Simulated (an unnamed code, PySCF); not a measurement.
# C4H10P2 at 5 levels of theory: results, times and hardware

C4H10P2 (SMILES CC1C(C)P1P) has 16 atoms, and is taken here as neutral and with spin multiplicity 1. A run at the CCSD(T)/def2-SVP level (142 basis functions) finished in 21 s in the unnamed code, on 4 threads of an Arm Neoverse V1.

Neighbour distances include: P–P 2.17 Å, C–P 1.87 Å, C–C 1.50 to 1.51 Å, P–H 1.39 Å. NMR calculations, computed with PySCF 2.14.0 (with in-house routines). Settings: density fitting. Each one ran with 1 thread of an Arm Neoverse V2.

| Method | Basis | Mean C shielding (ppm) | Mean H shielding (ppm) | HOMO–LUMO gap (eV) | Notes |
| --- | --- | --- | --- | --- | --- |
| PBE | pcSseg-1 (166 functions) | 157.7 | 29.97 | 4.93 | also field gradients and a triplet excitation |
| PBE0 | def2-SVPD (208 functions) | 173.3 | 30.24 | 6.70 |  |

Another geometry was used too. Neighbour distances include: P–P 2.25 Å, C–P 1.89 Å, C–C 1.49 to 1.51 Å, P–H 1.43 Å. Single points, run with the unnamed code. Each one ran with 4 threads of an Arm Neoverse V1.

| Method | Basis | Energy (hartree) | Correlation energy (hartree) | Wall time | Notes |
| --- | --- | --- | --- | --- | --- |
| MP2 | def2-TZVPP (348 functions) | −839.82582 | −1.00572 | 9.3 s | 14 frozen orbitals |
| CCSD(T) | def2-SVP (142 functions) | −839.33690 | −0.92187 | 21 s | 14 frozen orbitals |

No cost ratio is given, since the runs differ in settings.

Neighbour distances include: P–P 2.17 Å, C–P 1.87 Å, C–C 1.50 to 1.51 Å, P–H 1.39 Å. Single point, run with the unnamed code. Settings: def2-SVP (142 functions); no search from other starts. r²SCAN-D4 took 2.1 s on 4 threads of an Arm Neoverse V1. Result: energy −840.65381 hartree.

The CCSD(T)/def2-SVP run was launched with `dft run input.yaml --threads 4 --pin off --max-ram 7830MiB --events-out events.jsonl --progress --plain --runs-dir runs`.

Each time is the wall time of a single run on a host shared with other jobs, which makes it rough. The unnamed code was a development build of December 2026, and later builds may differ in speed. Unless noted, its times include a search for a lower state from other starts. Results belong to these settings; their convergence is not shown here.
